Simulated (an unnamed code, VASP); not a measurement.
# What r²SCAN cost for Mg2ZnP2

The system is a periodic cell of composition Mg2ZnP2. A relaxation of cell and atoms at the r²SCAN+rVV10 level (10 atoms, 8×2×8 k mesh) took 1.7 min in the unnamed code, on 4 threads of an AMD EPYC 9R45 (Zen 5).

Starting cell: 10 atoms, edges of 3.944, 12.921 and 4.009 Å, angles of 90°, 120.7° and 90°, 17.57 Å³ per atom. Relaxation of cell and atoms, computed with the unnamed code. Settings: plane waves to 500 eV with PAW; an 8×2×8 k mesh; no spin polarisation. r²SCAN+rVV10 took 1.7 min on 4 threads of an AMD EPYC 9R45 (Zen 5). Result: relaxed volume 17.68 Å³/atom, gap 0.82 eV.

The cell is the same as at the start above. Single point with forces and stress, computed with VASP 6.6.1. Settings: plane waves to 600 eV with PAW (Mg, P, Zn); a 6×2×4 k mesh; no spin polarisation; PBEsol. Result: gap 0.28 eV, pressure 0.0 GPa, largest force 0.019 eV/Å.

The r²SCAN+rVV10 run was launched with `dft run input.yaml --threads 4 --pin off --max-ram 4608MiB --backend cpu --events-out ev --progress --plain --runs-dir out`.

Times are wall-clock times, each measured once on a host shared with other jobs, which makes it rough. The times of the unnamed code are those of a development build of December 2026. Gaps are read on the k mesh, which can miss the band edges. The results hold for the settings shown, and need not be converged.
